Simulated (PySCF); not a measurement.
# The cost of calculations on C6H10O

C6H10O (SMILES C=CCCC(C)=O) has 17 atoms, and is taken here as neutral and with spin multiplicity 1. An NMR calculation at the PBE0/pcSseg-1 level (169 basis functions) took 19 s in PySCF, on 1 thread of an Arm Neoverse V2. Every run below took under a minute.

Neighbour distances: C–O 1.20 Å, C–C 1.32 to 1.53 Å, C–H 1.08 to 1.09 Å. NMR calculations, run with PySCF 2.14.0 (with in-house routines). Settings: pcSseg-1 (169 functions); density fitting. Hardware for each run: 1 thread of an Arm Neoverse V2.

| Method | Mean C shielding (ppm) | Mean H shielding (ppm) | HOMO–LUMO gap (eV) | Wall time | Notes |
| --- | --- | --- | --- | --- | --- |
| PBE | 83.8 | 28.37 | 4.12 | 30 s | also field gradients and a triplet excitation |
| CAM-B3LYP | 84.3 | 28.56 | 9.45 | 24 s |  |
| PBE0 | 87.9 | 28.46 | 6.82 | 19 s | also field gradients |

No ratio to PBE is drawn for CAM-B3LYP or PBE0, since the runs differ in settings.

Each time is the wall time of a single run on a host shared with other jobs, which makes it rough. The results hold for the settings shown, and need not be converged.
